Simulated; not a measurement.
# AlSi47C47 at 3 levels of theory: results, times and hardware

The system is a supercell of composition AlSi47C47. A run at the HSE06 level (95 atoms, 1×1×1 shifted k mesh) finished in 3.0 min, on 8 threads of an Intel Xeon 6975P-C (Granite Rapids), building on an earlier run. Every run below took under five minutes.

Cell: 95 atoms, edges of 10.718, 10.718 and 10.129 Å, angles of 90°, 90° and 120°, 10.61 Å³ per atom. Single points with forces, run with an electronic-structure code. Settings: spin-polarised; total moment held. Each one ran with 8 threads of an Intel Xeon 6975P-C (Granite Rapids).

| Method | Basis | k mesh | Gap (eV) | Largest force (eV/Å) | Net moment (μB) | Wall time | Notes |
| --- | --- | --- | --- | --- | --- | --- | --- |
| PBE | PAW (an earlier set), 420 eV | 2×2×2 shifted | 0.48 | 0.063 | 1.00 | 40 s | started from an earlier run; also populations, field gradients and analysis of states |
| r²SCAN | PAW (an earlier set), 500 eV | 1×1×1 shifted | 0.87 | 0.190 | 1.00 | 23 s |  |
| HSE06 | PAW (an earlier set), 420 eV | 1×1×1 shifted | – | 0.280 | – | 3.0 min | started from an earlier run; also populations, field gradients and analysis of states |

No ratio to PBE is drawn for r²SCAN or HSE06, since the runs differ in settings. At one k point in this cell, the results of HSE06 may be off.

The HSE06 run was launched with `dft run input.yaml --threads 8 --pin off --max-ram 19783MiB --backend cpu --events-out ev --progress --plain --runs-dir out`.

Each time is the wall time of a single run on a shared host, where other jobs can slow it. The program was a development build of December 2026, and later builds may differ in speed. With spin, its times can include a search for a lower state. Gaps lie between the cell's highest filled and lowest empty level on the k mesh. The results hold for the settings shown, and need not be converged.
